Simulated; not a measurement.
# What PBE and MP2 cost for TmN6H18

TmN6H18 has 25 atoms, and is taken here with a charge of +3 and with spin multiplicity 3, which need not be its ground state. A run at the MP2/def2-SVP level (255 basis functions) needed 3.2 min, on 4 threads of an Intel Xeon at 2.5 GHz, building on an earlier run. Every run below took under ten minutes.

Neighbour distances: Tm–N 2.46 to 2.48 Å, N–H 1.04 Å. Single points, computed with an electronic-structure code. Settings: unrestricted; core potential. Hardware for each run: 4 threads of an Intel Xeon at 2.5 GHz.

| Method | Basis | Energy (hartree) | Correlation energy (hartree) | Wall time | Notes |
| --- | --- | --- | --- | --- | --- |
| PBE-D4 | def2-SVP (255 functions) | −1423.80551 | – | 65 s | no search from other starts; started from an earlier run |
| r²SCAN-D4 | def2-TZVP (390 functions) | −1423.81861 | – | 5.7 min | no search from other starts; started from an earlier run; also forces |
| HF | def2-mTZVP (240 functions) | −1419.20842 | – | 5.2 min | scalar-relativistic; also forces |
| PBE0-D4 | def2-SVP (255 functions) | −1423.55340 | – | 5.0 min | no search from other starts; started from an earlier run |
| MP2 | def2-SVP (255 functions) | −1420.95718 | −2.24404 | 3.2 min | 10 frozen orbitals; no search from other starts; started from an earlier run |

No ratio to PBE-D4/def2-SVP is drawn for r²SCAN-D4/def2-TZVP, PBE0-D4/def2-SVP or MP2/def2-SVP, because of different settings or a start from an earlier run.

The MP2/def2-SVP run was launched with `dft run in.yaml --threads 4 --pin off --events-out ev --progress --plain --max-ram 6963MiB`.

Each time is the wall time of a single run on a host shared with other jobs, which makes it rough. The program was a development build of December 2026, and later builds may differ in speed. Unless noted, its times include a search for a lower state from other starts. The results hold for the settings shown, and need not be converged.
